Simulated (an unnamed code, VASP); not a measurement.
# BaP3: results and run times by method

The system is a crystal of composition BaP3. A relaxation of cell and atoms at the r²SCAN+rVV10 level (8 atoms, 6×6×6 k mesh) needed 78 min in VASP, with 1 MPI rank on an AMD EPYC (Zen 5).

Starting cell: 8 atoms, space group P6_3/mmc, edges of 6.408, 6.408 and 4.688 Å, angles of 90°, 90° and 120°, 20.84 Å³ per atom. Relaxation of cell and atoms, run with VASP 6.6.1. Settings: plane waves to 550 eV with PAW (Ba_sv, P); a 6×6×6 k mesh; no spin polarisation. r²SCAN+rVV10 took 78 min with 1 MPI rank on an AMD EPYC (Zen 5). Result: relaxed volume 22.17 Å³/atom, no gap.

The time of r²SCAN+rVV10 includes a first relaxation with PBE, which took 9.7 min.

Starting cell: 8 atoms, space group P1, edges of 6.498, 6.429 and 4.726 Å, angles of 90.9°, 89.6° and 120°, 21.37 Å³ per atom. Relaxation of cell and atoms, run with the unnamed code. Settings: plane waves to 420 eV with PAW; a 6×6×4 k mesh; no spin polarisation; PBEsol. Result: relaxed volume 23.38 Å³/atom, no gap.

Each step of the r²SCAN+rVV10 run was launched with `mpirun -np 1 vasp_std > vasp.out`.

Each time is the wall time of a single run on a shared host, where other jobs can slow it. The unnamed code was a development build of December 2026. Results belong to these settings; their convergence is not shown here.
